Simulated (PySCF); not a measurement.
# BiI2: results and run times by method

BiI2 has 3 atoms, and is taken here with a charge of +1 and with spin multiplicity 1. A run at the TPSSh level (78 basis functions) finished in 2.6 s in PySCF, on 2 threads of an Intel Xeon 6975P-C (Granite Rapids), building on an earlier run. Every run below took under ten seconds.

Neighbour distances: Bi–I 2.73 Å. Single points with forces, computed with PySCF 2.14.0. Settings: Bi def2-SVP with ECP60, I def2-SVP with ECP28 (78 functions); density fitting; started from an earlier run. Hardware for each run: 2 threads of an Intel Xeon 6975P-C (Granite Rapids).
- revPBE: 2.8 s; energy −810.00478 hartree, HOMO–LUMO gap 1.52 eV
- M06-L: 3.2 s; energy −810.30923 hartree, HOMO–LUMO gap 1.72 eV
- TPSSh: 2.6 s; energy −809.59165 hartree, HOMO–LUMO gap 2.18 eV
- ωB97X: 3.1 s; energy −809.94864 hartree, HOMO–LUMO gap 6.79 eV

No ratio to revPBE is drawn for M06-L, TPSSh or ωB97X, because of a start from an earlier run.

The TPSSh run was launched with `OMP_NUM_THREADS=2 python run.py`.

Each time is the wall time of a single run on a host shared with other jobs, which makes it rough. Results belong to these settings; their convergence is not shown here.
